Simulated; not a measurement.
# ZnP2O: results and run times by method

ZnP2O has 4 atoms, and is taken here as neutral and with spin multiplicity 1. A run at the r²SCAN-D4/def2-SVP level (81 basis functions) needed 5.1 s, on 1 thread of an Intel Xeon at 2.5 GHz (Skylake/Cascade Lake). Every run below took under a minute.

Neighbour distances: Zn–P 2.24 Å, P–P 2.11 Å, P–O 1.46 Å. Single points, computed with an electronic-structure code. Each one ran with 1 thread of an Intel Xeon at 2.5 GHz (Skylake/Cascade Lake).
- r²SCAN-D4 (def2-SVP, 81 functions; no search from other starts): 5.1 s; energy −2536.64414 hartree
- HF (STO-3G, 41 functions): 9.9 s; energy −2504.85455 hartree

No ratio is drawn from the two times, since the runs differ in settings.

The r²SCAN-D4/def2-SVP run was launched with `dft run input.yaml --threads 1 --pin off --max-ram 2610MiB --events-out events.jsonl --progress --plain --runs-dir runs`.

Each time is the wall time of a single run on a host shared with other jobs, which makes it rough. The program was a development build of December 2026, and later builds may differ in speed. Unless noted, its times include a search for a lower state from other starts. Results belong to these settings; their convergence is not shown here.
